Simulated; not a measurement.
# Li3Br3 at 3 levels of theory: results, times and hardware

Li3Br3 has 6 atoms, and is taken here with a charge of −1 and with spin multiplicity 2. A run at the PBE0-D4/def2-TZVPD level (222 basis functions) took 22 s, on 4 threads of an Arm Neoverse V1, building on an earlier run. Every run below took under a minute.

Neighbour distances: Li–Br 2.34 Å. Single points, computed with an electronic-structure code. Settings: def2-TZVPD (222 functions); unrestricted; no search from other starts; started from an earlier run. Hardware for each run: 4 threads of an Arm Neoverse V1.
- PBE-D4: 7.0 s; energy −7744.16576 hartree
- r²SCAN-D4: 19 s; energy −7745.33800 hartree
- PBE0-D4: 22 s; energy −7744.44864 hartree

No ratio to PBE-D4 is drawn for r²SCAN-D4 or PBE0-D4, because of a start from an earlier run. The highest filled level lies above zero in at least one run, where the extra charge is then held only by the finite basis.

The PBE0-D4 run was launched with `dft run in.yaml --threads 4 --pin off --events-out ev --progress --plain --max-ram 3916MiB`.

Each time is the wall time of a single run on a shared host, where other jobs can slow it. The times of the program are those of a development build of December 2026. Results belong to these settings; their convergence is not shown here.
